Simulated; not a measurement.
# The cost of calculations on AlBHO

AlBHO has 4 atoms, and is taken here with a charge of +1 and with spin multiplicity 1. A run at the CCSD(T)/def2-SVPD level (75 basis functions) finished in 4.3 s, on 1 thread of an AMD EPYC 9R45 (Zen 5). Every run below took under a minute.

Neighbour distances: Al–O 1.60 Å, Al–B 2.03 Å, B–H 1.18 Å. Single points, computed with an electronic-structure code. Each one ran with 1 thread of an AMD EPYC 9R45 (Zen 5).

| Method | Basis | Energy (hartree) | Correlation energy (hartree) | Wall time | Notes |
| --- | --- | --- | --- | --- | --- |
| PBE | cc-pVDZ (51 functions) | −342.40881 | – | 4.1 s | unrestricted |
| r²SCAN | cc-pVDZ (51 functions) | −342.57611 | – | 11 s | unrestricted |
| HF | cc-pVDZ (51 functions) | −341.66035 | – | 1.3 s | unrestricted |
| B3LYP | cc-pVDZ (51 functions) | −342.68069 | – | 2.7 s | unrestricted |
| PBE0 | cc-pVDZ (51 functions) | −342.41804 | – | 3.0 s | unrestricted |
| ωB97M-V | cc-pVDZ (51 functions) | −342.60136 | – | 3.9 s | unrestricted |
| B2PLYP | cc-pVDZ (51 functions) | −342.43631 | – | 4.2 s | 7 frozen orbitals; unrestricted |
| RPA@PBE | cc-pVDZ (51 functions) | −342.10965 | −0.55548 | 5.5 s | 7 frozen orbitals; unrestricted |
| CCSD(T) | cc-pVDZ (51 functions) | −341.96121 | −0.35227 | 2.0 s | 7 frozen orbitals |
| CCSD(T) | def2-SVPD (75 functions) | −341.81453 | −0.36137 | 4.3 s | 7 frozen orbitals |

No ratio to PBE/cc-pVDZ is drawn for the higher levels, because of different settings or searches for a lower state. ⟨S²⟩ of the unrestricted determinant reaches 0.99, against 0.00 for a pure spin state. The T1 diagnostic reaches 0.072, so coupled cluster is less dependable here than usual.

The CCSD(T)/def2-SVPD run was launched with `dft run in.yaml --threads 1 --pin off --events-out ev --progress --plain --max-ram 2393MiB`.

Times are wall-clock times, each measured once on a host shared with other jobs, which makes it rough. The program was a development build of December 2026, and later builds may differ in speed. Unless noted, its times include a search for a lower state from other starts. The results hold for the settings shown, and need not be converged.
